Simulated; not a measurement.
# How long does r²SCAN take for GeSi2HClF?

GeSi2HClF (SMILES F[Si]([SiH])=[Ge][Cl]) has 6 atoms, and is taken here as neutral and with spin multiplicity 2. A run at the r²SCAN-D4/def2-SVP level (105 basis functions) finished in 2.9 s, on 2 threads of an Intel Xeon 6975P-C (Granite Rapids).

Neighbour distances include: Ge–Cl 2.20 Å, Ge–Si 2.41 Å, Si–Si 2.27 Å, Si–F 1.69 Å. Single points, computed with an electronic-structure code. Settings: unrestricted. Hardware for each run: 2 threads of an Intel Xeon 6975P-C (Granite Rapids).

| Method | Basis | Energy (hartree) | Wall time | Notes |
| --- | --- | --- | --- | --- |
| r²SCAN-D4 | def2-SVP (105 functions) | −3215.82738 | 2.9 s | no search from other starts |
| HF | STO-3G (51 functions) | −3176.08540 | 1.9 s |  |

No ratio is drawn from the two times, since the runs differ in settings. ⟨S²⟩ of the unrestricted determinant reaches 1.31, against 0.75 for a pure spin state.

The r²SCAN-D4/def2-SVP run was launched with `dft run input.yaml --threads 2 --pin off --max-ram 4350MiB --events-out events.jsonl --progress --plain --runs-dir runs`.

Each time is the wall time of a single run on a shared host, where other jobs can slow it. The program was a development build of December 2026, and later builds may differ in speed. Unless noted, its times include a search for a lower state from other starts. The results hold for the settings shown, and need not be converged.
